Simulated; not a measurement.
# Timings for Sn3O3: PBE, RPA@PBE and more

Sn3O3 has 6 atoms, and is taken here with a charge of −1 and with spin multiplicity 2. A run at the RPA@PBE/def2-TZVPD level (288 basis functions) needed 20 s, on 4 threads of an Intel Xeon Platinum 8259CL (Cascade Lake), building on an earlier run. Every run below took under a minute.

Neighbour distances: Sn–Sn 3.00 to 3.03 Å, Sn–O 2.10 to 2.28 Å, O–O 1.46 Å. Single points, run with an electronic-structure code. Settings: def2-TZVPD (288 functions); unrestricted; no search from other starts; core potential; started from an earlier run. Hardware for each run: 4 threads of an Intel Xeon Platinum 8259CL (Cascade Lake).

| Method | Energy (hartree) | Correlation energy (hartree) | Wall time | Notes |
| --- | --- | --- | --- | --- |
| PBE-D4 | −868.58269 | – | 8.0 s | also forces |
| r²SCAN-D4 | −868.92410 | – | 15 s |  |
| PBE0-D4 | −868.55870 | – | 27 s |  |
| B2PLYP | −868.02257 | – | 35 s | 15 frozen orbitals |
| MP2 | −866.43338 | −1.67224 | 30 s | 15 frozen orbitals |
| RPA@PBE | −867.02032 | −2.38455 | 20 s | 15 frozen orbitals |

No ratio to PBE-D4 is drawn for the higher levels, since the runs differ in settings. The highest filled level lies above zero in at least one run, where the extra charge is then held only by the finite basis. ⟨S²⟩ of the unrestricted determinant reaches 1.16, against 0.75 for a pure spin state.

The RPA@PBE run was launched with `dft run in.yaml --threads 4 --pin off --events-out ev --progress --plain --max-ram 4787MiB`.

Each time is the wall time of a single run on a shared host, where other jobs can slow it. The program was a development build of December 2026, and later builds may differ in speed. Results belong to these settings; their convergence is not shown here.
